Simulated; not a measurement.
# How long does r²SCAN take for PdCl4?

The system is a crystal of composition PdCl4. A run at the r²SCAN level (10 atoms, 4×4×10 k mesh) took 1.9 min, on 1 thread of an Arm Neoverse V2. Every run below took under ten minutes.

Cell: 10 atoms, space group Pnnm, edges of 10.297, 7.522 and 3.556 Å, angles of 90°, 27.54 Å³ per atom. Single points with forces and stress, run with an electronic-structure code. Settings: a 4×4×10 k mesh; no spin polarisation. Each run used 1 thread of an Arm Neoverse V2.

| Method | Basis | Gap (eV) | Pressure (GPa) | Largest force (eV/Å) | Wall time | Notes |
| --- | --- | --- | --- | --- | --- | --- |
| PBE | PAW, 420 eV | none | 0.0 | 0.001 | 5.0 min | also bands on a path, DOS, Bader charges, populations and fields on a grid |
| r²SCAN | PAW, 500 eV | none | −1.3 | 0.185 | 1.9 min |  |

No ratio is drawn from the two times, since the runs differ in settings.

The r²SCAN run was launched with `dft run input.yaml --threads 1 --pin off --max-ram 2560MiB --backend cpu --events-out ev --progress --plain --runs-dir out`.

Each time is the wall time of a single run on a shared host, where other jobs can slow it. The times of the program are those of a development build of December 2026. The results hold for the settings shown, and need not be converged.
